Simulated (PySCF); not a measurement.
# CeN3H8O: results and run times by method

CeN3H8O has 13 atoms, and is taken here as neutral and with spin multiplicity 1. A run at the TPSSh level (129 basis functions) finished in 19 s in PySCF, on 2 threads of an Intel Xeon Platinum 8488C (Sapphire Rapids), building on an earlier run. Every run below took under a minute.

Neighbour distances: Ce–O 2.59 Å, Ce–N 2.30 Å, O–H 0.96 Å, N–H 1.02 Å. Single points with forces, computed with PySCF 2.14.0. Settings: Ce lcecp-1-SVP with ECP47, N def2-SVP, H def2-SVP, O def2-SVP (129 functions); density fitting; one f electron in the core, outside the multiplicity; started from an earlier run. Each run used 2 threads of an Intel Xeon Platinum 8488C (Sapphire Rapids).

| Method | Energy (hartree) | HOMO–LUMO gap (eV) | Dipole (D) | Wall time |
| --- | --- | --- | --- | --- |
| revPBE | −276.41698 | 2.91 | 4.36 | 13 s |
| TPSSh | −276.45141 | 3.93 | 4.45 | 19 s |

No cost ratio is given, because of a start from an earlier run.

The TPSSh run was launched with `OMP_NUM_THREADS=2 python run.py`.

Times are wall-clock times, each measured once on a shared host, where other jobs can slow it. The results hold for the settings shown, and need not be converged.
